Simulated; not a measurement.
# How long does PBE0 take for C4H12S5W?

C4H12S5W has 22 atoms, and is taken here with a charge of −1 and with spin multiplicity 2. A run at the PBE0-D4/def2-SVPD level (346 basis functions) needed 32 s, on 4 threads of an Intel Xeon at 2.6 GHz, building on an earlier run.

Neighbour distances: W–S 2.15 to 2.46 Å, C–S 1.82 to 1.83 Å, C–H 1.10 Å. Single points, computed with an electronic-structure code. Settings: unrestricted; no search from other starts; core potential. Each one ran with 4 threads of an Intel Xeon at 2.6 GHz.

| Method | Basis | Energy (hartree) | Wall time | Notes |
| --- | --- | --- | --- | --- |
| PBE-D4 | def2-SVPD (346 functions) | −2216.25192 | 17 s | started from an earlier run |
| r²SCAN-D4 | def2-SVP (238 functions) | −2217.03458 | 18 s | started from an earlier run; also forces |
| B3LYP-D3(BJ)-ATM | def2-mTZVPP (307 functions) | −2218.19922 | 15 s | density fitting; also forces |
| PBE0-D4 | def2-SVPD (346 functions) | −2216.37733 | 32 s | started from an earlier run |

No ratio to PBE-D4/def2-SVPD is drawn for r²SCAN-D4/def2-SVP, B3LYP-D3(BJ)-ATM/def2-mTZVPP or PBE0-D4/def2-SVPD, because of different settings or a start from an earlier run.

The PBE0-D4/def2-SVPD run was launched with `dft run in.yaml --threads 4 --pin off --events-out ev --progress --plain --max-ram 6963MiB`.

Times are wall-clock times, each measured once on a shared host, where other jobs can slow it. The program was a development build of December 2026, and later builds may differ in speed. The results hold for the settings shown, and need not be converged.
